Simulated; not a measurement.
# How long does CCSD(T) take for C2H3NNa?

C2H3NNa (SMILES CC#N.[Na+]) has 7 atoms, and is taken here with a charge of +1 and with spin multiplicity 1. A run at the CCSD(T)/def2-TZVPPD level (197 basis functions) needed 59 s, on 2 threads of an Intel Xeon Platinum 8259CL (Cascade Lake). Every run below took under a minute.

Neighbour distances: C–N 1.15 Å, C–C 1.44 Å, C–H 1.09 Å. No bond of normal length joins Na and C2H3N, which come within 4.50 Å. Single points, computed with an electronic-structure code. Settings: def2-TZVPPD (197 functions). Hardware for each run: 2 threads of an Intel Xeon Platinum 8259CL (Cascade Lake).
- PBE-D4: 3.1 s; energy −294.62032 hartree
- r²SCAN-D4: 3.9 s; energy −294.79840 hartree
- B3LYP-D4: 3.8 s; energy −294.92602 hartree
- PBE0-D4: 3.5 s; energy −294.64375 hartree, HOMO–LUMO gap 6.16 eV
- ωB97M-V: 11 s; energy −294.83884 hartree
- CCSD(T) (4 frozen orbitals): 59 s; energy −294.38573 hartree, correlation energy −0.71909 hartree

On like hardware and at like settings, r²SCAN-D4 took about 1.3 times as long as PBE-D4, ωB97M-V about 3.4 times and CCSD(T) about 19 times.

The CCSD(T) run was launched with `dft run in.yaml --threads 2 --pin off --events-out ev --progress --plain --max-ram 5222MiB`.

Each time is the wall time of a single run on a shared host, where other jobs can slow it. The times of the program are those of a development build of December 2026. Unless noted, its times include a search for a lower state from other starts. Results belong to these settings; their convergence is not shown here.
